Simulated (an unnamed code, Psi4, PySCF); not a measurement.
What PBE and CCSD(T) cost for KCl

KCl (SMILES [Cl][K]) has 2 atoms, and is taken here as neutral and with spin multiplicity 1. A run at the CCSD(T)/def2-TZVPPD level (87 basis functions) finished in 9.0 s in the unnamed code, on 1 thread of an Intel Xeon Platinum 8259CL (Cascade Lake).

Neighbour distances: K–Cl 2.68 Å. Single points, run with the unnamed code.

Method    Basis                       Energy (hartree)  Correlation energy (hartree)  HOMO–LUMO gap (eV)  Wall time  Hardware                                             Notes
PBE       def2-TZVPPD (87 functions)  −1059.80699       –                             2.96                7.2 s      1 thread, Intel Xeon Platinum 8259CL (Cascade Lake)
SVWN5     def2-TZVPPD (87 functions)  −1057.00089       –                             3.19                3.9 s      1 thread, Intel Xeon Platinum 8259CL (Cascade Lake)
r²SCAN    def2-TZVPPD (87 functions)  −1060.14966       –                             3.92                14 s       1 thread, Intel Xeon Platinum 8259CL (Cascade Lake)
HF        def2-TZVPPD (87 functions)  −1058.74836       –                             8.78                2.5 s      1 thread, Intel Xeon Platinum 8259CL (Cascade Lake)
B3LYP     def2-TZVPPD (87 functions)  −1060.24657       –                             4.20                8.7 s      1 thread, Intel Xeon Platinum 8259CL (Cascade Lake)
HSE06     def2-TZVPPD (87 functions)  −1059.87686       –                             4.05                9.3 s      1 thread, Intel Xeon Platinum 8259CL (Cascade Lake)
ωB97M-V   def2-TZVPPD (87 functions)  −1060.16866       –                             7.49                57 s       1 thread, Intel Xeon Platinum 8259CL (Cascade Lake)
B2PLYP    def2-TZVPPD (87 functions)  −1059.93845       –                             –                   13 s       1 thread, Intel Xeon Platinum 8259CL (Cascade Lake)  10 frozen orbitals
MP2       def2-TZVPPD (87 functions)  −1059.10788       −0.35952                      –                   3.9 s      1 thread, Intel Xeon Platinum 8259CL (Cascade Lake)  10 frozen orbitals
RPA@PBE   def2-TZVPPD (87 functions)  −1059.30293       −0.57053                      –                   17 s       1 thread, Intel Xeon Platinum 8259CL (Cascade Lake)  10 frozen orbitals
CCSD(T)   def2-TZVPPD (87 functions)  −1059.14535       −0.39699                      –                   9.0 s      1 thread, Intel Xeon Platinum 8259CL (Cascade Lake)  10 frozen orbitals
CCSDT     STO-3G (22 functions)       −1047.75967       −0.02112                      –                   0.46 s     1 thread, Arm Neoverse V1                            10 frozen orbitals
CCSDT(Q)  STO-3G (22 functions)       −1047.75967       −0.02113                      –                   0.73 s     1 thread, Arm Neoverse V1                            10 frozen orbitals
CCSDTQ    STO-3G (22 functions)       −1047.75966       −0.02112                      –                   9.9 s      1 thread, Arm Neoverse V1                            10 frozen orbitals
full CI   STO-3G (22 functions)       −1047.75966       –                             –                   0.85 s     1 thread, Arm Neoverse V1                            10 frozen orbitals

With matching settings and hardware, B2PLYP/def2-TZVPPD took about 1.8 times as long as PBE/def2-TZVPPD, MP2/def2-TZVPPD about 0.54 times and RPA@PBE/def2-TZVPPD about 2.3 times. A ratio under one can come from fewer iterations or a quieter host. No ratio to PBE/def2-TZVPPD is drawn for some of the others, since the runs differ in hardware or settings. MP2/def2-TZVPPD gives 91 % of the correlation energy of CCSD(T)/def2-TZVPPD.

The geometry is the same as above. Single points, computed with Psi4 1.11. Settings: def2-TZVPPD (87 functions).

Method   Energy (hartree)  Correlation energy (hartree)  HOMO–LUMO gap (eV)  Dipole (D)  Hardware                                                Notes
PBE      −1059.80699       –                             2.96                10.03       1 thread, Intel Xeon at 2.5 GHz (Skylake/Cascade Lake)  also forces
r²SCAN   −1060.14959       –                             3.92                10.33       1 thread, Intel Xeon at 2.7 GHz                         also forces
HF       −1058.74836       –                             8.78                10.72       1 thread, Intel Xeon at 2.5 GHz (Skylake/Cascade Lake)  also forces
PBE0     −1059.89296       –                             4.72                10.29       1 thread, Intel Xeon at 2.7 GHz
B2PLYP   −1059.93846       –                             –                   –           1 thread, Intel Xeon at 2.7 GHz                         10 frozen orbitals; density fitting for correlation
MP2      −1059.10788       −0.35952                      –                   –           1 thread, Intel Xeon at 2.5 GHz (Skylake/Cascade Lake)  10 frozen orbitals
MP3      −1059.13662       −0.38825                      –                   –           1 thread, Intel Xeon at 2.5 GHz (Skylake/Cascade Lake)  10 frozen orbitals
CCSD(T)  −1059.14535       −0.39699                      –                   –           1 thread, Intel Xeon at 2.5 GHz (Skylake/Cascade Lake)  10 frozen orbitals

MP2 gives 91 % of the correlation energy of CCSD(T).

Neighbour distances at the start: K–Cl 3.05 Å. Geometry optimisations, computed with the unnamed code. Each one ran with 1 thread of an Arm Neoverse V1.

Method     Basis                     Energy (hartree)  Correlation energy (hartree)  Dipole (D)  Wall time
PBE-D4     def2-SVPD (54 functions)  −1059.57991       –                             10.40       10 s
r²SCAN-D4  def2-SVPD (54 functions)  −1059.92799       –                             10.74       21 s
PBE0-D4    def2-SVPD (54 functions)  −1059.66880       –                             10.61       12 s
CCSD(T)    def2-TZVPD                −1059.14282       −0.39402                      –           72 s

No ratio to PBE-D4/def2-SVPD is drawn for r²SCAN-D4/def2-SVPD, PBE0-D4/def2-SVPD or CCSD(T)/def2-TZVPD, because of different settings or possibly different numbers of steps.

Neighbour distances: K–Cl 2.68 Å. Single points, run with PySCF 2.14.0. Settings: STO-3G (22 functions).

Method   Energy (hartree)  Correlation energy (hartree)  HOMO–LUMO gap (eV)  Dipole (D)  Hardware                   Notes
PBE      −1048.59838       –                             1.89                8.16        1 thread, Arm Neoverse V1
r²SCAN   −1049.00844       –                             2.57                8.92        1 thread, Arm Neoverse V1
HF       −1047.73855       –                             9.84                10.00       1 thread, Arm Neoverse N1
B3LYP    −1049.03017       –                             3.33                8.53        1 thread, Arm Neoverse V1
B2PLYP   −1048.69731       –                             –                   –           1 thread, Arm Neoverse V1  10 frozen orbitals
MP2      −1047.75594       −0.01740                      –                   –           1 thread, Arm Neoverse V1  10 frozen orbitals
CISD     −1047.75861       −0.02006                      –                   –           1 thread, Arm Neoverse V1  10 frozen orbitals
CCSD(T)  −1047.75962       −0.02107                      –                   –           1 thread, Arm Neoverse V1  10 frozen orbitals
CCSDT    −1047.75967       −0.02112                      –                   –           1 thread, Arm Neoverse V1  10 frozen orbitals

No ratio to PBE is drawn for the higher levels, because of a very short run.

The CCSD(T)/def2-TZVPPD (unnamed code) run was launched with:
    dft run molecule.yaml --threads 1 --pin off --max-ram 3480MiB --events-out events.jsonl --progress --plain --runs-dir runs

Each time is the wall time of a single run on a host shared with other jobs, which makes it rough. The times of the unnamed code are those of a development build of December 2026. Unless noted, its times include a search for a lower state from other starts. The results hold for the settings shown, and need not be converged.
